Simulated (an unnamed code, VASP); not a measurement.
# What HSE06 cost for Ge3Si13

The system is a periodic cell of composition Ge3Si13. A run at the HSE06+SOC level (128 atoms, 1×1×1 k mesh) finished in 17 min in the unnamed code, on one NVIDIA GB300 GPU and 8 threads of an Arm Neoverse V2.

Cell: 128 atoms, space group P1, edges of 15.480 Å, angles of 60°, 20.49 Å³ per atom. Single point with forces, populations and analysis of states, run with the unnamed code. Settings: plane waves to 420 eV with PAW; a 1×1×1 k mesh; noncollinear spin. HSE06+SOC took 17 min on one NVIDIA GB300 GPU and 8 threads of an Arm Neoverse V2. Result: gap 1.16 eV, largest force 0.095 eV/Å.

The cell is the same as above. Single point with forces and stress, computed with VASP 6.6.1. Settings: plane waves to 550 eV with PAW (Ge_d, Si); a 1×1×1 shifted k mesh; no spin polarisation; symmetry off; PBEsol. Result: gap 0.98 eV, pressure 0.0 GPa, largest force 0.032 eV/Å.

The HSE06+SOC run was launched with `dft run in.yaml --threads 8 --pin off --max-ram 118750MiB --runs-dir r --events-out ev --progress --plain --backend cuda --devices 0,`.

Each time is the wall time of a single run on a host shared with other jobs, which makes it rough. Other jobs may have used the GPU too. The unnamed code was a development build of December 2026, and later builds may differ in speed. With spin, its times can include a search for a lower state. Gaps are read on the k mesh, which can miss the band edges. The results hold for the settings shown, and need not be converged.
